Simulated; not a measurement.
# What PBE and r²SCAN cost for Ti2O3

The system is a crystal of composition Ti2O3. A relaxation of cell and atoms at the r²SCAN level (20 atoms, 12×12×4 k mesh) needed 5.9 min, on 8 threads of an Intel Xeon Platinum 8488C (Sapphire Rapids). Every run below took under ten minutes.

Starting cell: 20 atoms, space group Cmcm, edges of 5.113, 5.113 and 16.089 Å, angles of 90°, 90° and 146.9°, 11.49 Å³ per atom. Relaxations of cell and atoms, run with an electronic-structure code. Settings: a 12×12×4 k mesh; no spin polarisation.

| Method | Basis | Relaxed volume (Å³/atom) | Gap (eV) | Wall time | Hardware | Notes |
| --- | --- | --- | --- | --- | --- | --- |
| PBE | PAW (an earlier set), 420 eV | 11.38 | none | 2.3 min | 8 threads, AMD EPYC 9R45 (Zen 5) | also fields on a grid |
| PBEsol | PAW (an earlier set), 420 eV | 10.94 | none | 2.3 min | 8 threads, AMD EPYC 9R45 (Zen 5) |  |
| r²SCAN | PAW (an earlier set), 500 eV | 11.11 | none | 5.9 min | 8 threads, Intel Xeon Platinum 8488C (Sapphire Rapids) | also fields on a grid |

No ratio to PBE is drawn for r²SCAN, since the runs differ in hardware and settings.

The r²SCAN run was launched with `dft run input.yaml --threads 8 --pin off --max-ram 22528MiB --backend cpu --events-out ev --progress --plain --runs-dir out`.

Each time is the wall time of a single run on a shared host, where other jobs can slow it. The program was a development build of December 2026, and later builds may differ in speed. The results hold for the settings shown, and need not be converged.
